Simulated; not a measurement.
# How long does CCSD(T) take for CH3OS?

CH3OS has 6 atoms, and is taken here as neutral and with spin multiplicity 2. A run at the CCSD(T)/def2-TZVPP level (146 basis functions) took 22 s, on 2 threads of an Intel Xeon 6975P-C (Granite Rapids). Every run below took under a minute.

Neighbour distances: S–O 1.47 Å, C–S 1.71 Å, S–H 1.38 Å, C–H 1.08 Å. Single points, computed with an electronic-structure code. Settings: def2-TZVPP (146 functions); unrestricted. Hardware for each run: 2 threads of an Intel Xeon 6975P-C (Granite Rapids).

| Method | Energy (hartree) | Correlation energy (hartree) | Wall time | Notes |
| --- | --- | --- | --- | --- |
| PBE-D4 | −512.98515 | – | 1.0 s |  |
| r²SCAN-D4 | −513.19744 | – | 1.7 s |  |
| B3LYP-D4 | −513.30378 | – | 1.4 s |  |
| PBE0-D4 | −513.01456 | – | 1.3 s |  |
| ωB97M-V | −513.20632 | – | 3.4 s |  |
| CCSD(T) | −512.58242 | −0.61947 | 22 s | 7 frozen orbitals |

No ratio to PBE-D4 is drawn for the higher levels, because of different settings or searches for a lower state.

The CCSD(T) run was launched with `dft run in.yaml --threads 2 --pin off --events-out ev --progress --plain --max-ram 4352MiB`.

Times are wall-clock times, each measured once on a host shared with other jobs, which makes it rough. The program was a development build of December 2026, and later builds may differ in speed. Unless noted, its times include a search for a lower state from other starts. Results belong to these settings; their convergence is not shown here.
